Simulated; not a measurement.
# AlGeH5O2 at 2 levels of theory: results, times and hardware

AlGeH5O2 has 9 atoms, and is taken here as neutral and with spin multiplicity 1. A run at the r²SCAN-D4/def2-SVP level (103 basis functions) finished in 1.5 s, on 2 threads of an Intel Xeon at 2.7 GHz. Every run below took under ten seconds.

Neighbour distances include: Al–Ge 2.65 Å, Ge–O 2.06 Å, Al–O 1.64 to 1.79 Å, Ge–H 1.66 Å. Single points, computed with an electronic-structure code. Each one ran with 2 threads of an Intel Xeon at 2.7 GHz.
- r²SCAN-D4 (def2-SVP, 103 functions; no search from other starts): 1.5 s; energy −2472.37623 hartree
- HF (STO-3G, 42 functions): 0.31 s; energy −2441.30805 hartree

No ratio is drawn from the two times, since the runs differ in settings.

The r²SCAN-D4/def2-SVP run was launched with `dft run input.yaml --threads 2 --pin off --max-ram 4350MiB --events-out events.jsonl --progress --plain --runs-dir runs`.

Times are wall-clock times, each measured once on a host shared with other jobs, which makes it rough. The times of the program are those of a development build of December 2026. Unless noted, its times include a search for a lower state from other starts. Results belong to these settings; their convergence is not shown here.
